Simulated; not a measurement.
# Timings for Cu4Ga: PBE, PBE0 and more

Cu4Ga has 5 atoms, and is taken here with a charge of +1 and with spin multiplicity 3, which need not be its ground state. A run at the PBE0-D4/def2-TZVP level (228 basis functions) finished in 19 s, on 4 threads of an Intel Xeon 6975P-C (Granite Rapids). Every run below took under a minute.

Neighbour distances: Cu–Ga 2.48 to 2.58 Å, Cu–Cu 2.41 to 2.42 Å. Single points, computed with an electronic-structure code. Settings: def2-TZVP (228 functions); unrestricted; no search from other starts. Hardware for each run: 4 threads of an Intel Xeon 6975P-C (Granite Rapids).
- PBE-D4 (started from an earlier run): 6.0 s; energy −8485.56945 hartree
- r²SCAN-D4 (started from an earlier run): 11 s; energy −8486.74563 hartree
- PBE0-D4: 19 s; energy −8485.56309 hartree

No ratio to PBE-D4 is drawn for r²SCAN-D4 or PBE0-D4, because of different settings or a start from an earlier run.

The PBE0-D4 run was launched with `dft run in.yaml --threads 4 --pin off --events-out ev --progress --plain --max-ram 4787MiB`.

Each time is the wall time of a single run on a shared host, where other jobs can slow it. The program was a development build of December 2026, and later builds may differ in speed. The results hold for the settings shown, and need not be converged.
